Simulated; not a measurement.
# ReSe2 at 6 levels of theory: results, times and hardware

ReSe2 has 3 atoms, and is taken here with a charge of +1 and with spin multiplicity 1. A run at the CCSD(T)/def2-TZVPP level (152 basis functions) took 68 s, on 4 threads of an Arm Neoverse V2, building on an earlier run. Every run below took under five minutes.

Neighbour distances: Re–Se 2.29 Å, Se–Se 2.35 Å. Single points, computed with an electronic-structure code. Settings: no search from other starts; core potential; started from an earlier run. Hardware for each run: 4 threads of an Arm Neoverse V2.
- PBE-D4 (def2-TZVP, 136 functions; also forces): 1.6 s; energy −4880.40786 hartree, HOMO–LUMO gap 0.06 eV
- r²SCAN-D4 (def2-TZVP, 136 functions): 3.5 s; energy −4881.07587 hartree, HOMO–LUMO gap 0.48 eV
- LC-ωPBE (def2-TZVP, 136 functions): 4.5 s; energy −4880.37433 hartree, HOMO–LUMO gap 7.69 eV
- PBE0-D4 (def2-TZVP, 136 functions): 2.1 s; energy −4880.48514 hartree, HOMO–LUMO gap 2.53 eV
- ωB97X-V (def2-TZVP, 136 functions): 17 s; energy −4880.55797 hartree, HOMO–LUMO gap 7.24 eV
- CCSD(T) (def2-TZVPP, 152 functions; 18 frozen orbitals): 68 s; energy −4877.92223 hartree, correlation energy −1.04207 hartree

No ratio to PBE-D4/def2-TZVP is drawn for the higher levels, since the runs differ in settings.

The CCSD(T)/def2-TZVPP run was launched with `dft run in.yaml --threads 4 --pin off --events-out ev --progress --plain --max-ram 3916MiB`.

Times are wall-clock times, each measured once on a host shared with other jobs, which makes it rough. The program was a development build of December 2026, and later builds may differ in speed. Results belong to these settings; their convergence is not shown here.
